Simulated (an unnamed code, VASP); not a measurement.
RuSb2 at 5 levels of theory: results, times and hardware

The system is a crystal of composition RuSb2. A run at the HSE06 level (6 atoms, 4×2×4 k mesh) needed 99 s in the unnamed code, on one NVIDIA H100 GPU and 2 threads of an AMD EPYC 7R13 (Zen 3).

Cell: 6 atoms, space group Pnnm, edges of 5.979, 6.715 and 3.214 Å, angles of 90°, 21.50 Å³ per atom. Single points with forces, stress and bands on a path, computed with the unnamed code. Settings: no spin polarisation.

Method  Basis        k mesh  Gap (eV)  Pressure (GPa)  Largest force (eV/Å)  Wall time  Hardware
PBE     PAW, 420 eV  4×4×8   none      2.1             0.121                 14 s       2 threads, AMD EPYC 7R13 (Zen 3)
r²SCAN  PAW, 500 eV  4×4×8   0.17      0.0             0.000                 17 s       2 threads, AMD EPYC 7R13 (Zen 3)
HSE06   PAW, 420 eV  4×2×4   0.48      −3.0            0.066                 99 s       1 × NVIDIA H100 + 2 threads, AMD EPYC 7R13 (Zen 3)
PBE0    PAW, 420 eV  4×2×4   1.12      −3.0            0.081                 97 s       1 × NVIDIA H100 + 2 threads, AMD EPYC 7R13 (Zen 3)

No ratio to PBE is drawn for r²SCAN, HSE06 or PBE0, since the runs differ in hardware or settings.

Starting cell: 6 atoms, space group Pnnm, edges of 5.951, 6.674 and 3.179 Å, angles of 90°, 21.05 Å³ per atom. Relaxations of cell and atoms, computed with VASP 6.6.1. Settings: plane waves to 600 eV with PAW (Ru_pv, Sb); a 6×6×12 k mesh; no spin polarisation. Hardware for each run: 2 MPI ranks on an Intel Xeon 6975P-C (Granite Rapids).

Method  Relaxed volume (Å³/atom)  Gap (eV)
RPBE    22.19                     0.05
r²SCAN  21.49                     0.16

The cell relaxes to 21.49 Å³ per atom with r²SCAN, against 22.19 with RPBE.

The r²SCAN (VASP) run was launched with:
    mpirun -np 2 vasp_std > vasp.out

Each time is the wall time of a single run on a host shared with other jobs, which makes it rough. Other jobs may have used the GPU too. The times of the unnamed code are those of a development build of December 2026. Gaps are read on the k mesh, which can miss the band edges. Results belong to these settings; their convergence is not shown here.
